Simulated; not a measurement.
# The cost of calculations on CH5BClFSn

CH5BClFSn (SMILES [CH3][SnH]([F])[BH]Cl) has 10 atoms, and is taken here as neutral and with spin multiplicity 1. A run at the CCSD(T)/def2-TZVPP level (255 basis functions) finished in 4.9 min, on 4 threads of an Arm Neoverse V1.

Neighbour distances include: Sn–F 1.94 Å, Sn–C 2.13 Å, B–Sn 2.25 Å, B–Cl 1.74 Å. Single points, computed with an electronic-structure code. Settings: core potential. Hardware for each run: 4 threads of an Arm Neoverse V1.

| Method | Basis | Energy (hartree) | Correlation energy (hartree) | HOMO–LUMO gap (eV) | Dipole (D) | Wall time | Notes |
| --- | --- | --- | --- | --- | --- | --- | --- |
| BLYP-D4 | def2-TZVPP (255 functions) | −840.34784 | – | 3.14 | – | 2.5 s |  |
| revPBE-D4 | def2-TZVPP (255 functions) | −840.36363 | – | 3.12 | – | 2.2 s |  |
| B97M-V | def2-TZVPP (255 functions) | −840.29673 | – | 3.64 | – | 11 s |  |
| r²SCAN-D4 | def2-TZVPP (255 functions) | −840.40508 | – | 3.59 | 2.74 | 5.5 s | also forces |
| HSE06-D4 | def2-TZVPP (255 functions) | −840.09587 | – | 4.43 | – | 3.9 s |  |
| PBE0-D4 | def2-TZVPP (255 functions) | −840.11436 | – | 5.21 | – | 3.5 s |  |
| r²SCAN0-D4 | def2-TZVPP (255 functions) | −840.35552 | – | 5.52 | – | 5.5 s |  |
| B2PLYP | def2-TZVPP (255 functions) | −839.97917 | – | – | – | 6.5 s | 12 frozen orbitals |
| MP2 | def2-QZVPP (473 functions) | −839.22376 | −1.31865 | – | – | 23 s | 12 frozen orbitals |
| RPA@PBE | def2-TZVPP (255 functions) | −839.45540 | −1.64219 | – | – | 7.0 s | 12 frozen orbitals |
| CCSD(T) | def2-TZVPP (255 functions) | −839.00080 | −1.11857 | – | – | 4.9 min | 12 frozen orbitals |

At the same numerical settings on the same kind of machine, B2PLYP/def2-TZVPP took about 2.6 times as long as BLYP-D4/def2-TZVPP, RPA@PBE/def2-TZVPP about 2.8 times and CCSD(T)/def2-TZVPP about 120 times. No ratio to BLYP-D4/def2-TZVPP is drawn for r²SCAN-D4/def2-TZVPP or MP2/def2-QZVPP, since the runs differ in settings.

The CCSD(T)/def2-TZVPP run was launched with `dft run in.yaml --threads 4 --pin off --events-out ev --progress --plain --max-ram 10444MiB`.

Each time is the wall time of a single run on a host shared with other jobs, which makes it rough. The times of the program are those of a development build of December 2026. Unless noted, its times include a search for a lower state from other starts. The results hold for the settings shown, and need not be converged.
